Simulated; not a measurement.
# CH7FGeSi at 2 levels of theory: results, times and hardware

CH7FGeSi has 11 atoms, and is taken here with a charge of +1 and with spin multiplicity 2. A run at the PBE0-DH/x2c-TZVPPall level (250 basis functions) took 22 s, on 4 threads of an Intel Xeon Platinum 8259CL (Cascade Lake).

Neighbour distances include: Ge–Si 2.38 Å, Si–F 1.64 Å, Si–C 1.87 Å, Ge–H 1.54 Å. Single point, computed with an electronic-structure code. Settings: def2-TZVPD (237 functions); unrestricted. PBE0 took 25 s on 2 threads of an Arm Neoverse V1. Result: energy −2507.89527 hartree.

Another geometry was used too. Neighbour distances include: Ge–Si 2.38 Å, Si–F 1.61 Å, Si–C 1.86 Å, Ge–H 1.54 Å. Single point, computed with an electronic-structure code. Settings: x2c-TZVPPall (250 functions); unrestricted. PBE0-DH (16 frozen orbitals) took 22 s on 4 threads of an Intel Xeon Platinum 8259CL (Cascade Lake). Result: energy −2530.26149 hartree.

The PBE0-DH/x2c-TZVPPall run was launched with `dft run in.yaml --threads 4 --pin off --events-out ev --progress --plain --max-ram 10444MiB`.

Each time is the wall time of a single run on a host shared with other jobs, which makes it rough. The program was a development build of December 2026, and later builds may differ in speed. Unless noted, its times include a search for a lower state from other starts. The results hold for the settings shown, and need not be converged.
